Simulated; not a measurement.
# Timings for CH5AsZn: PBE, CCSD(T) and more

CH5AsZn has 8 atoms, and is taken here as neutral and with spin multiplicity 1. A run at the CCSD(T)/def2-TZVPP level (213 basis functions) finished in 55 s, on 8 threads of an Arm Neoverse V1.

Neighbour distances: Zn–As 2.39 Å, Zn–C 1.95 Å, As–H 1.53 Å, C–H 1.09 Å. The geometry need not be a minimum. Single points, computed with an electronic-structure code. Hardware for each run: 8 threads of an Arm Neoverse V1.

| Method | Basis | Energy (hartree) | Correlation energy (hartree) | HOMO–LUMO gap (eV) | Wall time | Notes |
| --- | --- | --- | --- | --- | --- | --- |
| LDA | def2-TZVPP (213 functions) | −4049.82559 | – | – | 0.65 s |  |
| PBE-D4 | def2-TZVPP (213 functions) | −4055.74888 | – | – | 1.0 s |  |
| B97M-V | def2-TZVPP (213 functions) | −4055.63924 | – | – | 4.7 s |  |
| r²SCAN-D4 | def2-TZVPP (213 functions) | −4056.36087 | – | – | 2.4 s |  |
| B3LYP-D4 | def2-TZVPP (213 functions) | −4056.51819 | – | – | 1.4 s |  |
| PBE0-D4 | def2-TZVPP (213 functions) | −4055.84008 | – | 6.23 | 1.6 s |  |
| ωB97M-V | def2-TZVPP (213 functions) | −4056.14990 | – | – | 4.5 s |  |
| PBE-QIDH | def2-TZVPP (213 functions) | −4055.26006 | – | – | 2.7 s | 19 frozen orbitals |
| MP2 | def2-QZVPP (396 functions) | −4054.18813 | −1.30183 | – | 9.0 s | 19 frozen orbitals |
| RPA@PBE | def2-TZVPP (213 functions) | −4054.12280 | −1.39442 | – | 2.3 s | 19 frozen orbitals |
| CCSD(T) | def2-TZVPP (213 functions) | −4053.77798 | −0.98045 | – | 55 s | 19 frozen orbitals |

On like hardware and at like settings, PBE-QIDH/def2-TZVPP took about 2.7 times as long as PBE-D4/def2-TZVPP, RPA@PBE/def2-TZVPP about 2.3 times and CCSD(T)/def2-TZVPP about 55 times. No ratio to PBE-D4/def2-TZVPP is drawn for MP2/def2-QZVPP, since the runs differ in settings.

The CCSD(T)/def2-TZVPP run was launched with `dft run in.yaml --threads 8 --pin off --events-out ev --progress --plain --max-ram 19148MiB`.

Times are wall-clock times, each measured once on a shared host, where other jobs can slow it. The program was a development build of December 2026, and later builds may differ in speed. Unless noted, its times include a search for a lower state from other starts. Results belong to these settings; their convergence is not shown here.
